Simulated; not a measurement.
# CGeO at 13 levels of theory: results, times and hardware

CGeO has 3 atoms, and is taken here with a charge of +1 and with spin multiplicity 4, which need not be its ground state. A run at the CCSD(T)/def2-QZVPP level (203 basis functions) finished in 8.2 min, on 1 thread of an Arm Neoverse V2. Every run below took under ten minutes.

Neighbour distances: Ge–O 1.62 Å, Ge–C 1.91 Å. Single points, computed with an electronic-structure code.

| Method | Basis | Energy (hartree) | Correlation energy (hartree) | Wall time | Hardware | Notes |
| --- | --- | --- | --- | --- | --- | --- |
| PBE | cc-pVDZ (55 functions) | −2189.27893 | – | 3.5 s | 1 thread, Arm Neoverse V1 | unrestricted |
| B97M-V | cc-pVDZ (55 functions) | −2189.30067 | – | 16 s | 1 thread, Arm Neoverse V1 | unrestricted |
| r²SCAN | cc-pVDZ (55 functions) | −2189.64823 | – | 6.0 s | 1 thread, Arm Neoverse V1 | unrestricted; also forces |
| HF | cc-pVDZ (55 functions) | −2187.53910 | – | 3.9 s | 1 thread, Arm Neoverse V1 | unrestricted |
| B3LYP | cc-pVDZ (55 functions) | −2189.74514 | – | 3.5 s | 1 thread, Arm Neoverse V1 | unrestricted |
| BHLYP | cc-pVDZ (55 functions) | −2189.61750 | – | 3.5 s | 1 thread, Arm Neoverse V1 | unrestricted |
| PBE0 | cc-pVDZ (55 functions) | −2189.31569 | – | 4.3 s | 1 thread, Arm Neoverse V1 | unrestricted; also forces |
| B2PLYP | cc-pVDZ (55 functions) | −2189.20067 | – | 4.5 s | 1 thread, Arm Neoverse V1 | 16 frozen orbitals; unrestricted |
| MP2 | cc-pVDZ (55 functions) | −2187.88855 | −0.35372 | 9.0 s | 1 thread, Arm Neoverse V1 | 11 frozen orbitals; restricted open-shell; also forces |
| RPA@PBE | cc-pVDZ (55 functions) | −2188.02915 | −0.55134 | 5.5 s | 1 thread, Arm Neoverse V1 | 16 frozen orbitals; unrestricted |
| FIC-NEVPT4(SD)(5,8) | STO-3G (28 functions) | −2162.73442 | – | 6.5 s | 1 thread, Arm Neoverse V1 | restricted open-shell; no search from other starts |
| CCSD(T) | cc-pVDZ (55 functions) | −2187.91651 | −0.38178 | 42 s | 1 thread, Arm Neoverse V1 | 11 frozen orbitals; restricted open-shell; density fitting; also forces |
| CCSD(T) | cc-pVTZ (103 functions) | −2188.08358 | −0.43749 | 25 s | 1 × NVIDIA H100 + 2 threads, AMD EPYC 7R13 (Zen 3) | 16 frozen orbitals; restricted open-shell; also forces |
| CCSD(T) | def2-QZVPP (203 functions) | −2188.12002 | −0.46111 | 8.2 min | 1 thread, Arm Neoverse V2 | 16 frozen orbitals; restricted open-shell |
| CCSDT(Q) | cc-pVDZ (55 functions) | −2187.90303 | −0.36392 | 74 s | 1 thread, Arm Neoverse V1 | 16 frozen orbitals; unrestricted |

No ratio to PBE/cc-pVDZ is drawn for the higher levels, because of different hardware or settings or searches for a lower state. The T1 diagnostic reaches 0.049, so coupled cluster is less dependable here than usual.

The CCSD(T)/def2-QZVPP run was launched with `dft run in.yaml --threads 1 --pin off --events-out ev --progress --plain --max-ram 2393MiB`.

Each time is the wall time of a single run on a host shared with other jobs, which makes it rough. Other jobs may have used the GPU too. The times of the program are those of a development build of December 2026. Unless noted, its times include a search for a lower state from other starts. The results hold for the settings shown, and need not be converged.
